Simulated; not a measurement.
# What PBE and MP2 cost for C56H32N6

C56H32N6 (SMILES N#Cc1c(-n2c3ccccc3c3ccccc32)c(C#N)c(-n2c3ccccc3c3ccccc32)c(-n2c3ccccc3c3ccccc32)c1-n1c2ccccc2c2ccccc21) has 94 atoms, and is taken here as neutral and with spin multiplicity 1. A run at the MP2/def2-SVP level (1028 basis functions) took 46 s, on one NVIDIA H100 GPU and 11 threads of an AMD EPYC 7R13 (Zen 3), building on an earlier run. Every run below took under a minute.

Neighbour distances: C–N 1.17 to 1.41 Å, C–C 1.40 to 1.45 Å, C–H 1.10 Å. Single points, run with an electronic-structure code. Settings: no search from other starts. Each run used one NVIDIA H100 GPU and 11 threads of an AMD EPYC 7R13 (Zen 3).

| Method | Basis | Energy (hartree) | Correlation energy (hartree) | HOMO–LUMO gap (eV) | Dipole (D) | Wall time | Notes |
| --- | --- | --- | --- | --- | --- | --- | --- |
| PBE-D4 | def2-TZVP (2114 functions) | −2479.76740 | – | 1.90 | – | 18 s | density fitting; started from an earlier run |
| r²SCAN-D4 | def2-SVP (1028 functions) | −2478.71215 | – | 2.11 | 4.54 | 29 s | density fitting; started from an earlier run; also forces |
| HF | STO-3G (342 functions) | −2435.74920 | – | 9.84 | – | 5.5 s |  |
| B3LYP-D4 | def2-SVP (1028 functions) | −2480.31056 | – | 3.17 | – | 28 s | density fitting; started from an earlier run |
| PBE0-D4 | def2-TZVP (2114 functions) | −2479.89905 | – | 3.45 | – | 39 s | density fitting; started from an earlier run |
| MP2 | def2-SVP (1028 functions) | −2472.38738 | −8.25749 | – | – | 46 s | 62 frozen orbitals; started from an earlier run |

No ratio to PBE-D4/def2-TZVP is drawn for the higher levels, because of different settings or a start from an earlier run.

The MP2/def2-SVP run was launched with `dft run in.yaml --threads 11 --pin off --events-out ev --progress --plain --max-ram 174080MiB --backend cuda --devices 0, --max-vram 75GiB`.

Each time is the wall time of a single run on a host shared with other jobs, which makes it rough. The program was a development build of December 2026, and later builds may differ in speed. Results belong to these settings; their convergence is not shown here.
